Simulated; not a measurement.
# ZrCoF6 at 2 levels of theory: results, times and hardware

The system is a crystal of composition ZrCoF6. A run at the r²SCAN level (8 atoms, 6×6×6 k mesh) needed 2.1 min, on 1 thread of an Intel Xeon 6975P-C (Granite Rapids).

Starting cell: 8 atoms, space group F-43m, edges of 5.150 Å, angles of 60°, 12.07 Å³ per atom. Relaxation of cell and atoms, computed with an electronic-structure code. Further output: populations. Settings: plane waves to 420 eV with PAW; a 3×3×3 k mesh; spin-polarised. PBE took 24 s on 1 thread of an Intel Xeon 6975P-C (Granite Rapids). Result: relaxed volume 14.91 Å³/atom, gap 0.69 eV, net moment 3.00 μB.

Another cell: 8 atoms, space group F-43m, edges of 5.535 Å, angles of 60°, 14.99 Å³ per atom. Single point with forces, stress and populations, run with an electronic-structure code. Settings: plane waves to 500 eV with PAW; a 6×6×6 k mesh; spin-polarised. r²SCAN took 2.1 min on 1 thread of an Intel Xeon 6975P-C (Granite Rapids). Result: gap 1.62 eV, pressure −3.3 GPa, net moment 3.00 μB.

The r²SCAN run was launched with `dft run input.yaml --threads 1 --pin off --max-ram 2560MiB --backend cpu --events-out ev --progress --plain --runs-dir out`.

Times are wall-clock times, each measured once on a host shared with other jobs, which makes it rough. The times of the program are those of a development build of December 2026. With spin, its times can include a search for a lower state. Gaps are read on the k mesh, which can miss the band edges. Some runs may not have reached the lowest state. The results hold for the settings shown, and need not be converged.
